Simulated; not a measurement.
# The cost of calculations on BSiH4O

BSiH4O has 7 atoms, and is taken here with a charge of +1 and with spin multiplicity 1. A run at the CCSD(T)/def2-TZVPP level (160 basis functions) needed 14 s, on 2 threads of an Arm Neoverse V2. Every run below took under a minute.

Neighbour distances include: Si–O 1.91 Å, B–Si 1.95 Å, B–O 1.39 Å, Si–H 1.47 Å. Single points, run with an electronic-structure code. Settings: def2-TZVPP (160 functions). Each one ran with 2 threads of an Arm Neoverse V2.
- PBE-D4: 1.2 s; energy −391.44804 hartree
- r²SCAN-D4: 2.6 s; energy −391.63886 hartree
- B3LYP-D4: 1.8 s; energy −391.75781 hartree
- PBE0-D4: 1.7 s; energy −391.48361 hartree, HOMO–LUMO gap 7.12 eV
- ωB97M-V: 5.5 s; energy −391.66216 hartree
- CCSD(T) (7 frozen orbitals): 14 s; energy −391.07708 hartree, correlation energy −0.48299 hartree

At the same numerical settings on the same kind of machine, r²SCAN-D4 took about 2.2 times as long as PBE-D4, ωB97M-V about 4.6 times and CCSD(T) about 12 times.

The CCSD(T) run was launched with `dft run in.yaml --threads 2 --pin off --events-out ev --progress --plain --max-ram 4352MiB`.

Times are wall-clock times, each measured once on a host shared with other jobs, which makes it rough. The program was a development build of December 2026, and later builds may differ in speed. Unless noted, its times include a search for a lower state from other starts. Results belong to these settings; their convergence is not shown here.
